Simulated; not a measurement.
# What MP2 and CCSD(T) cost for C6H6BF

C6H6BF (SMILES C=CC1=CC=CB1F) has 14 atoms, and is taken here as neutral and with spin multiplicity 3, which need not be its ground state. A run at the CCSD(T)/def2-SVP level (142 basis functions) needed 9.4 min, on 2 threads of an AMD EPYC (Zen 3).

Neighbour distances: B–F 1.34 Å, C–C 1.37 to 1.47 Å, B–C 1.54 to 1.56 Å, C–H 1.09 to 1.10 Å. Single points, computed with an electronic-structure code. Settings: unrestricted. Each one ran with 2 threads of an AMD EPYC (Zen 3).

| Method | Basis | Energy (hartree) | Correlation energy (hartree) | Wall time | Notes |
| --- | --- | --- | --- | --- | --- |
| MP2 | def2-TZVPP (332 functions) | −356.17962 | −1.21891 | 69 s | 8 frozen orbitals |
| CCSD(T) | def2-SVP (142 functions) | −355.65380 | −1.09463 | 9.4 min | 8 frozen orbitals |

No cost ratio is given, since the runs differ in settings. ⟨S²⟩ of the unrestricted determinant reaches 2.28, against 2.00 for a pure spin state.

The CCSD(T)/def2-SVP run was launched with `dft run input.yaml --threads 2 --pin off --max-ram 5220MiB --events-out events.jsonl --progress --plain --runs-dir runs`.

Times are wall-clock times, each measured once on a host shared with other jobs, which makes it rough. The times of the program are those of a development build of December 2026. Unless noted, its times include a search for a lower state from other starts. The results hold for the settings shown, and need not be converged.
